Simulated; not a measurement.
# Si62C: results and run times by method

The system is a supercell of composition Si62C with a charge of −1 per cell. A run at the HSE06 level (63 atoms, 1×1×1 shifted k mesh) took 3.3 min, on one NVIDIA H100 GPU and 2 threads of an AMD EPYC 7R13 (Zen 3). Every run below took under five minutes.

Cell: 63 atoms, edges of 10.866 Å, angles of 90°, 20.36 Å³ per atom. Single points with forces, populations and analysis of states, computed with an electronic-structure code. Settings: a 1×1×1 shifted k mesh; spin-polarised; symmetry off. Each one ran with one NVIDIA H100 GPU and 2 threads of an AMD EPYC 7R13 (Zen 3).
- LDA (plane waves to 420 eV with PAW): 92 s; gap 0.25 eV, largest force 0.105 eV/Å, net moment 1.00 μB
- PBE (plane waves to 420 eV with PAW): 62 s; gap 0.34 eV, largest force 0.069 eV/Å, net moment 1.00 μB
- r²SCAN (plane waves to 500 eV with PAW): 85 s; gap 0.52 eV, largest force 0.227 eV/Å, net moment 1.00 μB
- HSE06 (plane waves to 420 eV with PAW): 3.3 min; largest force 0.226 eV/Å
- PBE0 (plane waves to 420 eV with PAW): 3.6 min; largest force 0.251 eV/Å

No ratio to PBE is drawn for r²SCAN, HSE06 or PBE0, because of different settings or searches for a lower state. At one k point in this cell, the results of HSE06 and PBE0 may be off.

The HSE06 run was launched with `dft run in.yaml --threads 2 --pin off --max-ram 30400MiB --runs-dir r --events-out ev --progress --plain --backend cuda --devices 0, --max-vram 18GiB`.

Each time is the wall time of a single run on a host shared with other jobs, which makes it rough. Other jobs may have used the GPU too. The times of the program are those of a development build of December 2026. With spin, its times can include a search for a lower state. Gaps lie between the cell's highest filled and lowest empty level on the k mesh. The results hold for the settings shown, and need not be converged.
